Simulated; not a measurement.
# Timings for C10H24O3Si: PBE, PBE0 and more

C10H24O3Si has 38 atoms, and is taken here with a charge of −1 and with spin multiplicity 2. A run at the PBE0-D4/def2-TZVP level (584 basis functions) took 12 s, on one NVIDIA H100 GPU and 2 threads of an AMD EPYC 7R13 (Zen 3). Every run below took under a minute.

Neighbour distances include: Si–O 1.67 Å, Si–C 1.87 Å, C–O 1.43 to 1.44 Å, C–C 1.52 to 1.53 Å. Single points, run with an electronic-structure code. Settings: def2-TZVP (584 functions); unrestricted; no search from other starts; density fitting. Each run used one NVIDIA H100 GPU and 2 threads of an AMD EPYC 7R13 (Zen 3).
- PBE-D4 (started from an earlier run): 8.5 s; energy −910.12253 hartree
- LC-ωPBE (started from an earlier run): 17 s; energy −910.54407 hartree
- PBE0-D4: 12 s; energy −910.20655 hartree

No ratio to PBE-D4 is drawn for LC-ωPBE or PBE0-D4, because of different settings or a start from an earlier run. The highest filled level lies above zero in at least one run, where the extra charge is then held only by the finite basis.

The PBE0-D4 run was launched with `dft run in.yaml --threads 2 --pin off --events-out ev --progress --plain --max-ram 32768MiB --backend cuda --devices 0, --max-vram 18GiB`.

Times are wall-clock times, each measured once on a host shared with other jobs, which makes it rough. Other jobs may have used the GPU too. The program was a development build of December 2026, and later builds may differ in speed. The results hold for the settings shown, and need not be converged.
